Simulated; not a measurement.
C2H2AlO: results and run times by method

C2H2AlO (SMILES C#[C][Al][OH]) has 6 atoms, and is taken here as neutral and with spin multiplicity 2. A run at the CCSD(T)/def2-SVP level (70 basis functions) needed 14 s, on 1 thread of an Intel Xeon at 2.5 GHz (Skylake/Cascade Lake). Every run below took under a minute.

Neighbour distances include: Al–O 1.71 Å, Al–C 1.93 Å, C–C 1.22 Å, O–H 0.96 Å. Single points, run with an electronic-structure code. Settings: unrestricted. Each run used 1 thread of an Intel Xeon at 2.5 GHz (Skylake/Cascade Lake).

Method   Basis                       Energy (hartree)  Correlation energy (hartree)  Dipole (D)  Wall time  Notes
PBE0     def2-TZVPD (175 functions)  −394.80234        –                             1.31        26 s       also forces
MP2      def2-TZVPP (163 functions)  −394.32364        −0.59137                      –           20 s       8 frozen orbitals
CCSD(T)  def2-SVP (70 functions)     −393.97073        −0.51271                      –           14 s       8 frozen orbitals

No ratio to PBE0/def2-TZVPD is drawn for MP2/def2-TZVPP or CCSD(T)/def2-SVP, since the runs differ in settings.

Another geometry was used too. Neighbour distances include: Al–O 1.65 Å, Al–C 1.98 Å, C–C 1.21 Å, O–H 0.95 Å. Single point, run with an electronic-structure code. Settings: def2-SVP (70 functions); unrestricted; no search from other starts. r²SCAN-D4 took 6.9 s on 1 thread of an Intel Xeon at 2.5 GHz (Skylake/Cascade Lake). Result: energy −394.70602 hartree.

The CCSD(T)/def2-SVP run was launched with:
    dft run input.yaml --threads 1 --pin off --max-ram 2610MiB --events-out events.jsonl --progress --plain --runs-dir runs

Each time is the wall time of a single run on a shared host, where other jobs can slow it. The program was a development build of December 2026, and later builds may differ in speed. Unless noted, its times include a search for a lower state from other starts. Results belong to these settings; their convergence is not shown here.
